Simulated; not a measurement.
# Timings for BiP3S2: PBE and r²SCAN

The system is a crystal of composition BiP3S2. A run at the r²SCAN level (12 atoms, 4×8×4 k mesh) finished in 78 s, on 1 thread of an Intel Xeon 6975P-C (Granite Rapids). Every run below took under five minutes.

Cell: 12 atoms, space group P2_1/m, edges of 10.856, 3.683 and 9.368 Å, angles of 90°, 89.7° and 90°, 31.21 Å³ per atom. Single points with forces and stress, computed with an electronic-structure code. Settings: a 4×8×4 k mesh; no spin polarisation. Each run used 1 thread of an Intel Xeon 6975P-C (Granite Rapids).
- PBE (plane waves to 420 eV with PAW; also bands on a path, DOS, populations and fields on a grid): 2.8 min; no gap, pressure 0.0 GPa, largest force 0.002 eV/Å
- r²SCAN (plane waves to 500 eV with PAW): 78 s; no gap, pressure −1.2 GPa, largest force 0.261 eV/Å

No ratio is drawn from the two times, since the runs differ in settings.

The r²SCAN run was launched with `dft run input.yaml --threads 1 --pin off --max-ram 2560MiB --backend cpu --events-out ev --progress --plain --runs-dir out`.

Each time is the wall time of a single run on a host shared with other jobs, which makes it rough. The program was a development build of December 2026, and later builds may differ in speed. The results hold for the settings shown, and need not be converged.
